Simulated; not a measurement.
# The cost of calculations on CaGaBH2

CaGaBH2 (SMILES [BH]1[CaH-][Ga+]1) has 5 atoms, and is taken here as neutral and with spin multiplicity 3, which need not be its ground state. A run at the r²SCAN-D4/def2-SVP level (80 basis functions) finished in 3.9 s, on 2 threads of an Arm Neoverse V1. Every run below took under ten seconds.

Neighbour distances include: Ca–Ga 3.03 Å, Ga–B 2.31 Å, Ca–B 2.26 Å, Ca–H 2.51 Å. Single points, run with an electronic-structure code. Settings: unrestricted. Each run used 2 threads of an Arm Neoverse V1.
- r²SCAN-D4 (def2-SVP, 80 functions; no search from other starts): 3.9 s; energy −2627.94395 hartree
- HF (STO-3G, 38 functions): 5.7 s; energy −2596.27583 hartree

No ratio is drawn from the two times, since the runs differ in settings. ⟨S²⟩ of the unrestricted determinant reaches 3.01, against 2.00 for a pure spin state.

The r²SCAN-D4/def2-SVP run was launched with `dft run input.yaml --threads 2 --pin off --max-ram 4350MiB --events-out events.jsonl --progress --plain --runs-dir runs`.

Each time is the wall time of a single run on a shared host, where other jobs can slow it. The times of the program are those of a development build of December 2026. Unless noted, its times include a search for a lower state from other starts. Results belong to these settings; their convergence is not shown here.
